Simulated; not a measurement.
# What r²SCAN and CCSD(T) cost for GaSiH3Te

GaSiH3Te (SMILES [SiH3][Te][Ga]) has 6 atoms, and is taken here as neutral and with spin multiplicity 1. A run at the CCSD(T)/def2-TZVP level (153 basis functions) took 41 s, on 2 threads of an Arm Neoverse V2. Every run below took under a minute.

Neighbour distances: Ga–Te 2.68 Å, Si–Te 2.47 Å, Si–H 1.49 to 1.53 Å. Single points, run with an electronic-structure code. Settings: core potential. Each run used 2 threads of an Arm Neoverse V2.
- PBE0 (def2-TZVPD, 183 functions; also forces): 6.3 s; energy −2483.87277 hartree, HOMO–LUMO gap 4.53 eV, dipole 1.57 D
- CCSD(T) (def2-TZVP, 153 functions; 18 frozen orbitals): 41 s; energy −2481.80350 hartree, correlation energy −0.80840 hartree

No ratio is drawn from the two times, since the runs differ in settings.

Another geometry was used too. Neighbour distances: Ga–Te 2.75 Å, Si–Te 2.45 Å, Si–H 1.45 to 1.48 Å. Single point, computed with an electronic-structure code. Settings: def2-SVP (91 functions); no search from other starts; core potential. r²SCAN-D4 took 1.6 s on 2 threads of an Arm Neoverse V2. Result: energy −2483.93891 hartree.

The CCSD(T)/def2-TZVP run was launched with `dft run input.yaml --threads 2 --pin off --max-ram 4350MiB --events-out events.jsonl --progress --plain --runs-dir runs`.

Times are wall-clock times, each measured once on a host shared with other jobs, which makes it rough. The times of the program are those of a development build of December 2026. Unless noted, its times include a search for a lower state from other starts. Results belong to these settings; their convergence is not shown here.
